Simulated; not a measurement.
# Timings for C6H5FS2: HF and r²SCAN

C6H5FS2 (SMILES CC(=S)c1cscc1F) has 14 atoms, and is taken here as neutral and with spin multiplicity 1. A run at the r²SCAN-D4/def2-SVP level (159 basis functions) took 2.8 s, on 4 threads of an Arm Neoverse V1. Every run below took under ten seconds.

Neighbour distances: C–S 1.64 to 1.72 Å, C–F 1.33 Å, C–C 1.36 to 1.50 Å, C–H 1.07 to 1.09 Å. Single points, computed with an electronic-structure code. Each run used 4 threads of an Arm Neoverse V1.

| Method | Basis | Energy (hartree) | Wall time | Notes |
| --- | --- | --- | --- | --- |
| r²SCAN-D4 | def2-SVP (159 functions) | −1127.12060 | 2.8 s | no search from other starts |
| HF | STO-3G (58 functions) | −1111.67114 | 0.36 s |  |

No cost ratio is given, since the runs differ in settings.

The r²SCAN-D4/def2-SVP run was launched with `dft run input.yaml --threads 4 --pin off --max-ram 7830MiB --events-out events.jsonl --progress --plain --runs-dir runs`.

Each time is the wall time of a single run on a shared host, where other jobs can slow it. The times of the program are those of a development build of December 2026. Unless noted, its times include a search for a lower state from other starts. The results hold for the settings shown, and need not be converged.
